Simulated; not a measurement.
# What r²SCAN and CCSD(T) cost for InGeH3F2

InGeH3F2 (SMILES [F][In]([F])[GeH3]) has 7 atoms, and is taken here as neutral and with spin multiplicity 1. A run at the CCSD(T)/def2-SVP level (101 basis functions) finished in 19 s, on 1 thread of an Intel Xeon Platinum 8259CL (Cascade Lake). Every run below took under a minute.

Neighbour distances: In–Ge 2.58 Å, In–F 1.96 Å, Ge–H 1.53 Å. Single points, computed with an electronic-structure code. Settings: core potential. Hardware for each run: 1 thread of an Intel Xeon Platinum 8259CL (Cascade Lake).

| Method | Basis | Energy (hartree) | Correlation energy (hartree) | HOMO–LUMO gap (eV) | Dipole (D) | Wall time | Notes |
| --- | --- | --- | --- | --- | --- | --- | --- |
| PBE0 | def2-TZVPD (217 functions) | −2468.33844 | – | 6.82 | 5.03 | 17 s | also forces |
| MP2 | def2-TZVPP (202 functions) | −2466.40998 | −1.04753 | – | – | 9.6 s | 15 frozen orbitals |
| CCSD(T) | def2-SVP (101 functions) | −2465.55861 | −0.72748 | – | – | 19 s | 15 frozen orbitals |

No ratio to PBE0/def2-TZVPD is drawn for MP2/def2-TZVPP or CCSD(T)/def2-SVP, since the runs differ in settings.

Another geometry was used too. Neighbour distances: In–Ge 2.61 Å, In–F 2.00 Å, Ge–H 1.51 Å. Single point, computed with an electronic-structure code. Settings: def2-SVP (101 functions); no search from other starts; core potential. r²SCAN-D4 took 3.3 s on 1 thread of an Intel Xeon Platinum 8259CL (Cascade Lake). Result: energy −2468.24277 hartree, HOMO–LUMO gap 4.97 eV.

The CCSD(T)/def2-SVP run was launched with `dft run input.yaml --threads 1 --pin off --max-ram 2610MiB --events-out events.jsonl --progress --plain --runs-dir runs`.

Each time is the wall time of a single run on a shared host, where other jobs can slow it. The times of the program are those of a development build of December 2026. Unless noted, its times include a search for a lower state from other starts. Results belong to these settings; their convergence is not shown here.
